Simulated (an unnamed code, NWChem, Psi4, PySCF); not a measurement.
# CH5BS: results and run times by method

CH5BS has 8 atoms, and is taken here as neutral and with spin multiplicity 1. A run at the CCSD(T)/def2-TZVPP level (174 basis functions) finished in 14 s in the unnamed code, on 4 threads of an Arm Neoverse V1, building on an earlier run.

Neighbour distances: C–S 1.81 Å, B–S 1.75 Å, C–H 1.09 Å, B–H 1.19 Å. Single points, computed with the unnamed code. Settings: no search from other starts; started from an earlier run. Hardware for each run: 4 threads of an Arm Neoverse V1.

| Method | Basis | Energy (hartree) | Correlation energy (hartree) | HOMO–LUMO gap (eV) | Dipole (D) | Wall time | Notes |
| --- | --- | --- | --- | --- | --- | --- | --- |
| LDA | def2-TZVP (129 functions) | −462.13460 | – | 4.66 | – | 0.50 s |  |
| PBE-D4 | def2-TZVP (129 functions) | −463.92621 | – | 4.76 | – | 0.75 s |  |
| B97M-V | def2-TZVP (129 functions) | −464.10882 | – | 5.30 | – | 3.0 s |  |
| r²SCAN-D4 | def2-TZVP (129 functions) | −464.12721 | – | 5.28 | 1.81 | 1.8 s | also forces |
| HF | def2-TZVP (129 functions) | −463.03963 | – | 12.64 | – | 0.45 s |  |
| CAM-B3LYP-D4 | def2-TZVP (129 functions) | −464.16929 | – | 9.18 | – | 1.1 s |  |
| HSE06-D4 | def2-TZVP (129 functions) | −463.96252 | – | 6.02 | – | 1.1 s |  |
| r²SCAN0-D4 | def2-TZVP (129 functions) | −464.11962 | – | 7.14 | – | 1.8 s |  |
| B2PLYP | def2-TZVP (129 functions) | −463.99910 | – | – | – | 1.3 s | 7 frozen orbitals |
| MP2 | def2-TZVP (129 functions) | −463.48499 | −0.44536 | – | – | 1.2 s | 7 frozen orbitals |
| RPA@PBE | def2-TZVP (129 functions) | −463.79358 | −0.78756 | – | – | 1.4 s | 7 frozen orbitals |
| CCSD(T) | def2-TZVPP (174 functions) | −463.56643 | −0.52534 | – | – | 14 s | 7 frozen orbitals |

No ratio to PBE-D4/def2-TZVP is drawn for the higher levels, because of different settings or a start from an earlier run.

Another geometry was used too. Neighbour distances: C–S 1.83 Å, B–S 1.74 Å, C–H 1.08 to 1.09 Å, B–H 1.17 Å. Single points, computed with Psi4 1.11. Settings: aug-cc-pVDZ (118 functions).

| Method | Energy (hartree) | Correlation energy (hartree) | HOMO–LUMO gap (eV) | Dipole (D) | Hardware | Notes |
| --- | --- | --- | --- | --- | --- | --- |
| PBE | −463.88904 | – | 4.75 | 1.76 | 1 thread, Intel Xeon 6975P-C (Granite Rapids) | also forces |
| HF | −463.01128 | – | 11.34 | 1.69 | 1 thread, Intel Xeon Platinum 8259CL (Cascade Lake) | also forces |
| MP2 | −463.39585 | −0.38457 | – | – | 1 thread, Intel Xeon Platinum 8259CL (Cascade Lake) | 7 frozen orbitals |
| CCSD | −463.44117 | −0.42989 | – | – | 1 thread, Intel Xeon Platinum 8259CL (Cascade Lake) | 7 frozen orbitals |

MP2 gives 89 % of the correlation energy of CCSD.

Neighbour distances: C–S 1.83 Å, B–S 1.74 Å, C–H 1.08 to 1.09 Å, B–H 1.17 Å. NMR calculations, computed with PySCF 2.14.0 (with in-house routines). Settings: pcSseg-1 (83 functions); density fitting. Hardware for each run: 1 thread of an Arm Neoverse N1.

| Method | Mean C shielding (ppm) | Mean H shielding (ppm) | HOMO–LUMO gap (eV) | Notes |
| --- | --- | --- | --- | --- |
| OPBE | 158.9 | 27.25 | 4.95 |  |
| PBE0 | 159.2 | 27.37 | 6.88 | also field gradients |

Neighbour distances: C–S 1.81 Å, B–S 1.75 Å, C–H 1.09 Å, B–H 1.19 Å. Single points, computed with NWChem 7.3.0.

| Method | Basis | Energy (hartree) | Dipole (D) | Hardware |
| --- | --- | --- | --- | --- |
| PBE | 6-31G* (56 functions) | −463.85985 | 1.82 | 1 thread, Intel Xeon Platinum 8488C (Sapphire Rapids) |
| r²SCAN-D3(BJ) | 6-31G* (56 functions) | −464.06701 | – | 1 thread, AMD EPYC 9R45 (Zen 5) |
| ωB97X-D3 | 6-31+G* (68 functions) | −464.12649 | 1.75 | 1 thread, AMD EPYC 9R45 (Zen 5) |

No ratio to PBE/6-31G* is drawn for r²SCAN-D3(BJ)/6-31G* or ωB97X-D3/6-31+G*, since the runs differ in hardware and settings. A busy host probably lengthened the run of PBE/6-31G*.

The CCSD(T)/def2-TZVPP run was launched with `dft run in.yaml --threads 4 --pin off --events-out ev --progress --plain --max-ram 3916MiB`.

Times are wall-clock times, each measured once on a shared host, where other jobs can slow it. The times of the unnamed code are those of a development build of December 2026. Results belong to these settings; their convergence is not shown here.
